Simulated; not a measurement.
# Timings for InSn3: PBE, CCSD(T) and more

InSn3 has 4 atoms, and is taken here as neutral and with spin multiplicity 4, which need not be its ground state. A run at the CCSD(T)/def2-SVP level (104 basis functions) took 55 s, on 4 threads of an Arm Neoverse V2, building on an earlier run. Every run below took under a minute.

Neighbour distances: Sn–Sn 2.89 Å, In–Sn 3.03 Å. Single points, computed with an electronic-structure code. Settings: unrestricted; no search from other starts; core potential; started from an earlier run. Each one ran with 4 threads of an Arm Neoverse V2.

| Method | Basis | Energy (hartree) | Correlation energy (hartree) | Wall time | Notes |
| --- | --- | --- | --- | --- | --- |
| LDA | def2-TZVP (200 functions) | −831.81856 | – | 3.2 s |  |
| PBE-D4 | def2-TZVP (200 functions) | −833.13872 | – | 7.0 s |  |
| r²SCAN-D4 | def2-TZVP (200 functions) | −833.43234 | – | 27 s |  |
| PBE0-D4 | def2-TZVP (200 functions) | −833.14573 | – | 19 s |  |
| PBE-QIDH | def2-TZVP (200 functions) | −832.32412 | – | 17 s | 16 frozen orbitals |
| MP2 | def2-TZVP (200 functions) | −830.51649 | −1.17613 | 11 s | 16 frozen orbitals |
| CCSD(T) | def2-SVP (104 functions) | −829.70830 | −0.38860 | 55 s | 16 frozen orbitals |

No ratio to PBE-D4/def2-TZVP is drawn for the higher levels, because of different settings or a start from an earlier run. ⟨S²⟩ of the unrestricted determinant reaches 3.93, against 3.75 for a pure spin state.

The CCSD(T)/def2-SVP run was launched with `dft run in.yaml --threads 4 --pin off --events-out ev --progress --plain --max-ram 4787MiB`.

Each time is the wall time of a single run on a shared host, where other jobs can slow it. The times of the program are those of a development build of December 2026. The results hold for the settings shown, and need not be converged.
